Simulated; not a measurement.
# Na31InF32: results and run times by method

The system is a supercell of composition Na31InF32 with a charge of +1 per cell. A run at the HSE06 level (64 atoms, 1×1×1 shifted k mesh) needed 19 s, on one NVIDIA GB200 GPU and 8 threads of an Arm Neoverse V2. Every run below took under a minute.

Cell: 64 atoms, edges of 9.260 Å, angles of 90°, 12.41 Å³ per atom. Single point with forces, populations and analysis of states, run with an electronic-structure code. Settings: plane waves to 420 eV with PAW; a 1×1×1 shifted k mesh; spin-polarised; symmetry off. HSE06 took 19 s on one NVIDIA GB200 GPU and 8 threads of an Arm Neoverse V2. Result: gap 1.58 eV, largest force 0.027 eV/Å, net moment 1.00 μB.

Starting cell: 64 atoms, edges of 9.260 Å, angles of 90°, 12.41 Å³ per atom. Its atoms' positions may differ from those above. Relaxation of the atoms, computed with an electronic-structure code. Further output: populations. Settings: plane waves to 420 eV with PAW; a 1×1×1 shifted k mesh; spin-polarised; symmetry off. PBEsol took 4.2 s on one NVIDIA GB200 GPU and 8 threads of an Arm Neoverse V2. Result: gap 0.43 eV, net moment 1.00 μB.

The HSE06 run was launched with `dft run in.yaml --threads 8 --pin off --max-ram 118750MiB --runs-dir r --events-out ev --progress --plain --backend cuda --devices 0, --max-vram 170GiB`.

Times are wall-clock times, each measured once on a host shared with other jobs, which makes it rough. Other jobs may have used the GPU too. The times of the program are those of a development build of December 2026. With spin, its times can include a search for a lower state. Gaps lie between the cell's highest filled and lowest empty level on the k mesh. Results belong to these settings; their convergence is not shown here.
